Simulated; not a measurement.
# How long does PBE0 take for C2H6BeSe?

C2H6BeSe has 10 atoms, and is taken here with a charge of +1 and with spin multiplicity 2. A run at the PBE0-D4/def2-TZVP level (165 basis functions) took 4.3 s, on 4 threads of an AMD EPYC 7R43 (Zen 3), building on an earlier run. Every run below took under ten seconds.

Neighbour distances: C–Se 1.98 Å, Be–Se 2.04 Å, Be–C 1.68 Å, C–H 1.10 to 1.11 Å. Single points, computed with an electronic-structure code. Settings: def2-TZVP (165 functions); unrestricted; no search from other starts; started from an earlier run. Each one ran with 4 threads of an AMD EPYC 7R43 (Zen 3).
- PBE-D4: 4.1 s; energy −2495.36077 hartree
- r²SCAN-D4: 6.5 s; energy −2495.79386 hartree
- PBE0-D4: 4.3 s; energy −2495.45911 hartree

No ratio to PBE-D4 is drawn for r²SCAN-D4 or PBE0-D4, because of a start from an earlier run.

The PBE0-D4 run was launched with `dft run in.yaml --threads 4 --pin off --events-out ev --progress --plain --max-ram 3916MiB`.

Times are wall-clock times, each measured once on a shared host, where other jobs can slow it. The program was a development build of December 2026, and later builds may differ in speed. Results belong to these settings; their convergence is not shown here.
